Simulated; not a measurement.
Timings for C2H2FS: HF and r²SCAN

C2H2FS (SMILES FC1[CH]S1) has 6 atoms, and is taken here as neutral and with spin multiplicity 2. A run at the r²SCAN-D4/def2-SVP level (70 basis functions) took 6.9 s, on 1 thread of an AMD EPYC (Zen 3). Every run below took under ten seconds.

Neighbour distances: C–S 1.72 to 1.83 Å, C–F 1.35 Å, C–C 1.45 Å, C–H 1.07 to 1.09 Å. Single points, computed with an electronic-structure code. Settings: unrestricted. Hardware for each run: 1 thread of an AMD EPYC (Zen 3).

Method     Basis                    Energy (hartree)  Wall time  Notes
r²SCAN-D4  def2-SVP (70 functions)  −574.97852        6.9 s      no search from other starts
HF         STO-3G (26 functions)    −567.07992        0.74 s

No cost ratio is given, since the runs differ in settings.

The r²SCAN-D4/def2-SVP run was launched with:
    dft run input.yaml --threads 1 --pin off --max-ram 2610MiB --events-out events.jsonl --progress --plain --runs-dir runs

Each time is the wall time of a single run on a shared host, where other jobs can slow it. The times of the program are those of a development build of December 2026. Unless noted, its times include a search for a lower state from other starts. The results hold for the settings shown, and need not be converged.
